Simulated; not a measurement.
# Timings for C2H6MgS: PBE, PBE0 and more

C2H6MgS has 10 atoms, and is taken here with a charge of +1 and with spin multiplicity 2. A run at the PBE0-D4/def2-TZVP level (167 basis functions) needed 11 s, on 4 threads of an Intel Xeon at 2.5 GHz, building on an earlier run. Every run below took under a minute.

Neighbour distances: Mg–S 2.33 Å, C–S 1.85 Å, Mg–C 2.10 Å, C–H 1.11 Å. Single points, run with an electronic-structure code. Settings: def2-TZVP (167 functions); unrestricted; no search from other starts; started from an earlier run. Hardware for each run: 4 threads of an Intel Xeon at 2.5 GHz.

| Method | Energy (hartree) | Wall time |
| --- | --- | --- |
| PBE-D4 | −677.45215 | 6.0 s |
| r²SCAN-D4 | −677.75085 | 10 s |
| PBE0-D4 | −677.50888 | 11 s |

No ratio to PBE-D4 is drawn for r²SCAN-D4 or PBE0-D4, because of a start from an earlier run.

The PBE0-D4 run was launched with `dft run in.yaml --threads 4 --pin off --events-out ev --progress --plain --max-ram 3916MiB`.

Times are wall-clock times, each measured once on a shared host, where other jobs can slow it. The program was a development build of December 2026, and later builds may differ in speed. Results belong to these settings; their convergence is not shown here.
